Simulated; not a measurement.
CH2GeNSb: results and run times by method

CH2GeNSb (SMILES [CH2]1[Ge]2=[N][Sb]12) has 6 atoms, and is taken here as neutral and with spin multiplicity 1. A run at the r²SCAN-D4/def2-SVP level (96 basis functions) needed 2.2 s, on 1 thread of an Intel Xeon Platinum 8488C (Sapphire Rapids).

Neighbour distances include: Ge–Sb 2.86 Å, Sb–N 1.91 Å, C–Sb 2.16 Å, Ge–N 1.84 Å. Single points, run with an electronic-structure code. Hardware for each run: 1 thread of an Intel Xeon Platinum 8488C (Sapphire Rapids).

Method     Basis                    Energy (hartree)  Wall time  Notes
r²SCAN-D4  def2-SVP (96 functions)  −2410.93703       2.2 s      no search from other starts; core potential
HF         STO-3G (57 functions)    −8395.33576       1.6 s

No ratio is drawn from the two times, since the runs differ in settings.

The r²SCAN-D4/def2-SVP run was launched with:
    dft run input.yaml --threads 1 --pin off --max-ram 2610MiB --events-out events.jsonl --progress --plain --runs-dir runs

Each time is the wall time of a single run on a shared host, where other jobs can slow it. The program was a development build of December 2026, and later builds may differ in speed. Unless noted, its times include a search for a lower state from other starts. Results belong to these settings; their convergence is not shown here.
